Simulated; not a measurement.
# Timings for C2H10AlAs: LDA, CCSD(T) and more

C2H10AlAs (SMILES [CH3][AlH-]([CH3])[AsH3+]) has 14 atoms, and is taken here as neutral and with spin multiplicity 1. A run at the CCSD(T)/def2-TZVPP level (292 basis functions) needed 70 s, on 4 threads of an Intel Xeon 6975P-C (Granite Rapids).

Neighbour distances include: Al–As 2.68 Å, Al–C 1.97 Å, As–H 1.51 Å, Al–H 1.61 Å. Single points, run with an electronic-structure code. Hardware for each run: 4 threads of an Intel Xeon 6975P-C (Granite Rapids).

| Method | Basis | Energy (hartree) | Correlation energy (hartree) | HOMO–LUMO gap (eV) | Dipole (D) | Wall time | Notes |
| --- | --- | --- | --- | --- | --- | --- | --- |
| LDA | def2-TZVPP (292 functions) | −2555.40289 | – | 5.00 | – | 1.4 s |  |
| BLYP-D4 | def2-TZVPP (292 functions) | −2560.57281 | – | 4.99 | – | 1.4 s |  |
| B97M-V | def2-TZVPP (292 functions) | −2560.10591 | – | 5.46 | – | 7.0 s |  |
| r²SCAN-D4 | def2-TZVPP (292 functions) | −2560.47984 | – | 5.50 | 3.34 | 3.0 s | also forces |
| CAM-B3LYP-D4 | def2-TZVPP (292 functions) | −2560.65164 | – | 9.49 | – | 2.7 s |  |
| HSE06-D4 | def2-TZVPP (292 functions) | −2560.07140 | – | 6.32 | – | 2.6 s |  |
| PBE0-D4 | def2-TZVPP (292 functions) | −2560.08244 | – | 7.09 | – | 2.3 s |  |
| B2PLYP | def2-TZVPP (292 functions) | −2559.98964 | – | – | – | 3.7 s | 16 frozen orbitals |
| MP2 | def2-QZVPP (573 functions) | −2558.81924 | −1.05553 | – | – | 21 s | 16 frozen orbitals |
| RPA@PBE | def2-TZVPP (292 functions) | −2558.93757 | −1.28809 | – | – | 4.7 s | 16 frozen orbitals |
| CCSD(T) | def2-TZVPP (292 functions) | −2558.53618 | −0.82911 | – | – | 70 s | 16 frozen orbitals |

At the same numerical settings on the same kind of machine, B2PLYP/def2-TZVPP took about 2.6 times as long as LDA/def2-TZVPP, RPA@PBE/def2-TZVPP about 3.2 times and CCSD(T)/def2-TZVPP about 48 times. No ratio to LDA/def2-TZVPP is drawn for r²SCAN-D4/def2-TZVPP or MP2/def2-QZVPP, since the runs differ in settings.

The CCSD(T)/def2-TZVPP run was launched with `dft run in.yaml --threads 4 --pin off --events-out ev --progress --plain --max-ram 11315MiB`.

Each time is the wall time of a single run on a shared host, where other jobs can slow it. The times of the program are those of a development build of December 2026. Unless noted, its times include a search for a lower state from other starts. Results belong to these settings; their convergence is not shown here.
